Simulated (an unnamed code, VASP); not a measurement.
LaH3: results and run times by method

The system is a periodic cell of composition LaH3. A run at the r²SCAN level (32 atoms, 4×4×4 k mesh) finished in 18 s in the unnamed code, on 8 threads of an AMD EPYC 7R43 (Zen 3).

Cell: 32 atoms, edges of 7.871, 7.871 and 7.886 Å, angles of 119.9°, 119.9° and 90°, 10.82 Å³ per atom. Single point with forces, stress and fields on a grid, run with the unnamed code. Settings: plane waves to 500 eV with PAW; a 4×4×4 k mesh; no spin polarisation. r²SCAN took 18 s on 8 threads of an AMD EPYC 7R43 (Zen 3). Result: gap 0.13 eV, pressure 0.0 GPa.

Another cell: 32 atoms, edges of 7.766, 7.766 and 7.785 Å, angles of 119.9°, 119.9° and 90°, 10.40 Å³ per atom. Single point with forces and stress, computed with VASP 6.6.1. Settings: plane waves to 500 eV with PAW (H, La); a 4×4×4 k mesh; no spin polarisation; PBEsol. Result: no gap, pressure −0.2 GPa.

The r²SCAN run was launched with:
    dft run input.yaml --threads 8 --pin off --max-ram 14336MiB --backend cpu --events-out ev --progress --plain --runs-dir out

Each time is the wall time of a single run on a host shared with other jobs, which makes it rough. The times of the unnamed code are those of a development build of December 2026. Gaps are read on the k mesh, which can miss the band edges. The results hold for the settings shown, and need not be converged.
